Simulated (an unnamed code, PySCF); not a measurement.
C2H6BFN2: results and run times by method

C2H6BFN2 (SMILES FB1NCCN1) has 12 atoms, and is taken here as neutral and with spin multiplicity 1. A run at the CCSD(T)/def2-SVP level (114 basis functions) finished in 16 s in the unnamed code, on 2 threads of an Intel Xeon at 2.7 GHz.

Neighbour distances include: B–F 1.34 Å, C–N 1.46 Å, C–C 1.55 Å, B–N 1.42 Å. Single points, run with the unnamed code. Each one ran with 2 threads of an Intel Xeon at 2.7 GHz.

Method   Basis                       Energy (hartree)  Correlation energy (hartree)  Wall time  Notes
MP2      def2-TZVPP (270 functions)  −313.60662        −1.09061                      9.6 s      6 frozen orbitals
CCSD(T)  def2-SVP (114 functions)    −313.09118        −0.93866                      16 s       6 frozen orbitals

No cost ratio is given, since the runs differ in settings.

Another geometry was used too. Neighbour distances include: B–F 1.34 Å, C–N 1.45 Å, B–N 1.40 Å, C–C 1.55 Å. TDDFT calculation with polarisability and fields on a grid, computed with PySCF 2.14.0 (with in-house routines). Settings: def2-SVPD (171 functions); density fitting; PBE0 (6 singlets and 2 triplets). Result: lowest singlet excitation 5.45 eV, HOMO–LUMO gap 6.71 eV.

Another geometry was used too. Neighbour distances include: B–F 1.34 Å, C–N 1.45 Å, C–C 1.55 Å, B–N 1.40 Å. Single point, computed with the unnamed code. Settings: def2-SVP (114 functions); no search from other starts. r²SCAN-D4 took 2.1 s on 2 threads of an Intel Xeon at 2.7 GHz. Result: energy −313.74815 hartree.

The CCSD(T)/def2-SVP run was launched with:
    dft run input.yaml --threads 2 --pin off --max-ram 4350MiB --events-out events.jsonl --progress --plain --runs-dir runs

Times are wall-clock times, each measured once on a host shared with other jobs, which makes it rough. The times of the unnamed code are those of a development build of December 2026. Unless noted, its times include a search for a lower state from other starts. Results belong to these settings; their convergence is not shown here.
